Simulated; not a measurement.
# Timings for Be2La: PBE and r²SCAN

The system is a crystal of composition Be2La. A run at the r²SCAN level (6 atoms, 8×8×8 k mesh) needed 30 s, on 1 thread of an Intel Xeon at 2.7 GHz. Every run below took under five minutes.

Cell: 6 atoms, space group Imma, edges of 5.349 Å, angles of 131°, 94.3° and 105.6°, 17.39 Å³ per atom. Single points with forces and stress, run with an electronic-structure code. Settings: an 8×8×8 k mesh; no spin polarisation. Each one ran with 1 thread of an Intel Xeon at 2.7 GHz.
- PBE (plane waves to 420 eV with PAW; also bands on a path, DOS, Bader charges and populations): 92 s; no gap, pressure 0.0 GPa, largest force 0.001 eV/Å
- r²SCAN (plane waves to 500 eV with PAW): 30 s; no gap, pressure 0.6 GPa, largest force 0.096 eV/Å

No ratio is drawn from the two times, since the runs differ in settings.

The r²SCAN run was launched with `dft run input.yaml --threads 1 --pin off --max-ram 2560MiB --backend cpu --events-out ev --progress --plain --runs-dir out`.

Times are wall-clock times, each measured once on a shared host, where other jobs can slow it. The times of the program are those of a development build of December 2026. Results belong to these settings; their convergence is not shown here.
